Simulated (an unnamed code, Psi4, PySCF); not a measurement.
# Timings for AgH: PBE, full CI and more

AgH (SMILES [AgH]) has 2 atoms, and is taken here as neutral and with spin multiplicity 1. A run at the full CI/STO-3G level (28 basis functions) took 2.4 s in the unnamed code, on 1 thread of an Arm Neoverse V1.

Neighbour distances: Ag–H 1.62 Å. Single points, computed with the unnamed code.

| Method | Basis | Energy (hartree) | Correlation energy (hartree) | HOMO–LUMO gap (eV) | Wall time | Hardware | Notes |
| --- | --- | --- | --- | --- | --- | --- | --- |
| PBE | def2-TZVPP (70 functions) | −147.57298 | – | 2.98 | 3.3 s | 1 thread, AMD EPYC 7R13 (Zen 3) | core potential |
| revPBE | def2-TZVPP (70 functions) | −147.62426 | – | 2.98 | 2.2 s | 1 thread, AMD EPYC 7R13 (Zen 3) | core potential |
| r²SCAN | def2-TZVPP (70 functions) | −147.60787 | – | 3.43 | 3.6 s | 1 thread, AMD EPYC 7R13 (Zen 3) | core potential |
| HF | def2-TZVPP (70 functions) | −146.65950 | – | 9.21 | 0.83 s | 1 thread, AMD EPYC 7R13 (Zen 3) | core potential |
| B3LYP | def2-TZVPP (70 functions) | −147.61883 | – | 4.32 | 2.1 s | 1 thread, AMD EPYC 7R13 (Zen 3) | core potential |
| PBE0 | def2-TZVPP (70 functions) | −147.55126 | – | 4.77 | 2.1 s | 1 thread, AMD EPYC 7R13 (Zen 3) | core potential |
| ωB97M-V | def2-TZVPP (70 functions) | −147.48461 | – | 8.37 | 17 s | 1 thread, AMD EPYC 7R13 (Zen 3) | core potential |
| PBE-QIDH | def2-TZVPP (70 functions) | −147.49291 | – | – | 3.3 s | 1 thread, AMD EPYC 7R13 (Zen 3) | no frozen orbitals; core potential |
| MP2 | def2-TZVPP (70 functions) | −147.35299 | −0.69349 | – | 0.87 s | 1 thread, AMD EPYC 7R13 (Zen 3) | no frozen orbitals; core potential |
| RPA@PBE | def2-TZVPP (70 functions) | −147.57210 | −0.93701 | – | 3.9 s | 1 thread, AMD EPYC 7R13 (Zen 3) | no frozen orbitals; core potential |
| BCCD | def2-TZVPP (70 functions) | −147.32309 | −0.66358 | – | 3.6 s | 1 thread, AMD EPYC 7R13 (Zen 3) | no frozen orbitals; core potential |
| CCSD(T) | def2-TZVPP (70 functions) | −147.34539 | −0.68588 | – | 4.2 s | 1 thread, AMD EPYC 7R13 (Zen 3) | no frozen orbitals; core potential |
| CCSDT | STO-3G (28 functions) | −5147.13987 | −0.08584 | – | 0.62 s | 1 thread, Arm Neoverse V1 | 14 frozen orbitals |
| CCSDT(Q) | STO-3G (28 functions) | −5147.13989 | −0.08587 | – | 0.89 s | 1 thread, Arm Neoverse V1 | 14 frozen orbitals |
| CCSDTQ | STO-3G (28 functions) | −5147.13987 | −0.08585 | – | 12 s | 1 thread, Arm Neoverse V1 | 14 frozen orbitals |
| full CI | STO-3G (28 functions) | −5147.13987 | – | – | 2.4 s | 1 thread, Arm Neoverse V1 | 14 frozen orbitals |

On like hardware and at like settings, ωB97M-V/def2-TZVPP took about 7.5 times as long as revPBE/def2-TZVPP, PBE-QIDH/def2-TZVPP about 1.5 times and RPA@PBE/def2-TZVPP about 1.8 times. No ratio to revPBE/def2-TZVPP is drawn for some of the others, because of different hardware or settings, a very short run or possibly different loads on the hosts. MP2/def2-TZVPP gives 101 % of the correlation energy of CCSD(T)/def2-TZVPP. A busy host probably lengthened the run of PBE/def2-TZVPP.

The geometry is the same as above. Single points, run with Psi4 1.11. Settings: def2-TZVPP (70 functions); core potential.

| Method | Energy (hartree) | Correlation energy (hartree) | HOMO–LUMO gap (eV) | Dipole (D) | Hardware | Notes |
| --- | --- | --- | --- | --- | --- | --- |
| PBE | −147.57298 | – | 2.98 | 2.37 | 1 thread, Intel Xeon Platinum 8259CL (Cascade Lake) | also forces |
| r²SCAN | −147.60774 | – | 3.43 | 2.65 | 1 thread, Intel Xeon Platinum 8259CL (Cascade Lake) |  |
| HF | −146.65950 | – | 9.21 | 4.18 | 1 thread, AMD EPYC 9R45 (Zen 5) |  |
| PBE0 | −147.55126 | – | 4.77 | 2.87 | 1 thread, Intel Xeon Platinum 8259CL (Cascade Lake) |  |
| B2PLYP | −147.47188 | – | – | – | 1 thread, Intel Xeon Platinum 8259CL (Cascade Lake) | no frozen orbitals; density fitting for correlation |
| MP2 | −147.35299 | −0.69349 | – | – | 1 thread, AMD EPYC 9R45 (Zen 5) | no frozen orbitals |
| MP3 | −147.31228 | −0.65278 | – | – | 1 thread, Intel Xeon Platinum 8259CL (Cascade Lake) | no frozen orbitals |
| CCSD | −147.32452 | −0.66502 | – | – | 1 thread, AMD EPYC 9R45 (Zen 5) | no frozen orbitals |

No ratio to PBE is drawn for the higher levels, since the runs differ in hardware or settings. MP2 gives 104 % of the correlation energy of CCSD.

The geometry is the same as above. Single points, computed with PySCF 2.14.0. Each run used 1 thread of an Arm Neoverse V1.

| Method | Basis | Energy (hartree) | Correlation energy (hartree) | HOMO–LUMO gap (eV) | Dipole (D) | Notes |
| --- | --- | --- | --- | --- | --- | --- |
| PBE | def2-TZVPP (70 functions) | −147.57298 | – | 2.98 | 2.37 | core potential |
| r²SCAN | def2-TZVPP (70 functions) | −147.60787 | – | 3.43 | 2.65 | core potential |
| HF | STO-3G (28 functions) | −5147.05313 | – | 10.12 | 1.96 |  |
| B3LYP | STO-3G (28 functions) | −5149.00717 | – | 2.08 | 1.35 |  |
| B2PLYP | STO-3G (28 functions) | −5148.54973 | – | – | – | 14 frozen orbitals |
| MP2 | STO-3G (28 functions) | −5147.09501 | −0.04188 | – | – | 14 frozen orbitals |
| CISD | STO-3G (28 functions) | −5147.13293 | −0.07980 | – | – | 14 frozen orbitals |
| CCSD(T) | STO-3G (28 functions) | −5147.13831 | −0.08518 | – | – | 14 frozen orbitals |
| CCSDT | STO-3G (28 functions) | −5147.13898 | −0.08585 | – | – | 14 frozen orbitals |

CCSDT/STO-3G lies 0.67 millihartree below CCSD(T)/STO-3G.

Neighbour distances at the start: Ag–H 1.62 Å. Geometry optimisations, computed with the unnamed code. Settings: def2-TZVPP (70 functions); core potential. Each run used 1 thread of an Arm Neoverse N1.

| Method | Energy (hartree) | Dipole (D) | Wall time | Notes |
| --- | --- | --- | --- | --- |
| PBE-D4 | −147.57352 | 2.36 | 6.2 s |  |
| r²SCAN-D4 | −147.60811 | 2.62 | 11 s |  |
| B3LYP-D4 | −147.61968 | 2.68 | 6.6 s |  |
| B2PLYP | −147.47192 | – | 21 s | no frozen orbitals |

No ratio to PBE-D4 is drawn for r²SCAN-D4, B3LYP-D4 or B2PLYP, because of possibly different numbers of steps.

The full CI/STO-3G run was launched with `dft run in.yaml --threads 1 --pin off --max-ram 3480MiB --events-out events.jsonl --progress --plain --runs-dir runs`.

Times are wall-clock times, each measured once on a shared host, where other jobs can slow it. The unnamed code was a development build of December 2026, and later builds may differ in speed. Unless noted, its times include a search for a lower state from other starts. The results hold for the settings shown, and need not be converged.
